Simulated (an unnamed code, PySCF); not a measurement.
Timings for Ge3H8O: PBE and PBE0

Ge3H8O (SMILES [OH][GeH]([GeH3])[GeH3]) has 12 atoms, and is taken here as neutral and with spin multiplicity 1. An NMR calculation at the PBE0/pcSseg-1 level (180 basis functions) finished in 40 s in PySCF, on 1 thread of an Arm Neoverse V1.

Neighbour distances: Ge–Ge 2.42 to 2.43 Å, Ge–O 1.80 Å, Ge–H 1.54 to 1.55 Å, O–H 0.96 Å. NMR calculation with field gradients, run with PySCF 2.14.0 (with in-house routines). Settings: pcSseg-1 (180 functions); density fitting. PBE0 took 40 s on 1 thread of an Arm Neoverse V1. Result: mean H shielding 27.80 ppm, HOMO–LUMO gap 7.13 eV.

Neighbour distances at the start: Ge–Ge 2.40 to 2.45 Å, Ge–O 1.82 Å, Ge–H 1.55 to 1.56 Å, O–H 0.98 Å. Geometry optimisation, computed with the unnamed code. Settings: def2-SVP (150 functions), PBE. Result: energy −6309.17361 hartree, dipole 1.13 D.

Times are wall-clock times, each measured once on a host shared with other jobs, which makes it rough. The unnamed code was a development build of December 2026. The results hold for the settings shown, and need not be converged.
